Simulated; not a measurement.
# What r²SCAN and CCSD(T) cost for Si3H7SCl

Si3H7SCl (SMILES [SiH3][Si]([SiH3])(S)Cl) has 12 atoms, and is taken here as neutral and with spin multiplicity 1. A run at the CCSD(T)/def2-SVP level (125 basis functions) needed 8.4 s, on 2 threads of an Intel Xeon 6975P-C (Granite Rapids).

Neighbour distances include: Si–Cl 2.09 Å, Si–S 2.15 Å, Si–Si 2.34 Å, S–H 1.35 Å. Single points, run with an electronic-structure code. Hardware for each run: 2 threads of an Intel Xeon 6975P-C (Granite Rapids).

| Method | Basis | Energy (hartree) | Correlation energy (hartree) | Wall time | Notes |
| --- | --- | --- | --- | --- | --- |
| MP2 | def2-TZVPP (308 functions) | −1728.78177 | −0.74099 | 9.3 s | 25 frozen orbitals |
| CCSD(T) | def2-SVP (125 functions) | −1728.09568 | −0.66313 | 8.4 s | 25 frozen orbitals |

No cost ratio is given, since the runs differ in settings.

Another geometry was used too. Neighbour distances include: Si–Cl 2.07 Å, Si–S 2.20 Å, Si–Si 2.34 Å, S–H 1.32 Å. Single point, run with an electronic-structure code. Settings: def2-SVP (125 functions); no search from other starts. r²SCAN-D4 took 2.0 s on 2 threads of an Intel Xeon 6975P-C (Granite Rapids). Result: energy −1730.47090 hartree, HOMO–LUMO gap 4.77 eV.

The CCSD(T)/def2-SVP run was launched with `dft run input.yaml --threads 2 --pin off --max-ram 5220MiB --events-out events.jsonl --progress --plain --runs-dir runs`.

Times are wall-clock times, each measured once on a shared host, where other jobs can slow it. The times of the program are those of a development build of December 2026. Unless noted, its times include a search for a lower state from other starts. The results hold for the settings shown, and need not be converged.
